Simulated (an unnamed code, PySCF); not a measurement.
# The cost of calculations on C6H4

C6H4 (SMILES C#CC=C=C=C) has 10 atoms, and is taken here as neutral and with spin multiplicity 1.

Neighbour distances: C–C 1.20 to 1.40 Å, C–H 1.05 to 1.08 Å. Single points, computed with the unnamed code. Each one ran with 2 threads of an Intel Xeon at 2.5 GHz (Skylake/Cascade Lake).
- r²SCAN-D4 (def2-SVP, 104 functions; no search from other starts): 3.3 s; energy −230.55905 hartree
- HF (STO-3G, 34 functions): 0.51 s; energy −226.50131 hartree

No cost ratio is given, since the runs differ in settings.

Neighbour distances: C–C 1.20 to 1.40 Å, C–H 1.05 to 1.08 Å. NMR calculation, run with PySCF 2.14.0 (with in-house routines). Settings: pcSseg-1 (122 functions); density fitting; PBE0. Result: mean C shielding 61.0 ppm, mean H shielding 26.61 ppm, HOMO–LUMO gap 4.57 eV.

The r²SCAN-D4/def2-SVP run was launched with `dft run input.yaml --threads 2 --pin off --max-ram 4350MiB --events-out events.jsonl --progress --plain --runs-dir runs`.

Each time is the wall time of a single run on a shared host, where other jobs can slow it. The times of the unnamed code are those of a development build of December 2026. Unless noted, its times include a search for a lower state from other starts. Results belong to these settings; their convergence is not shown here.
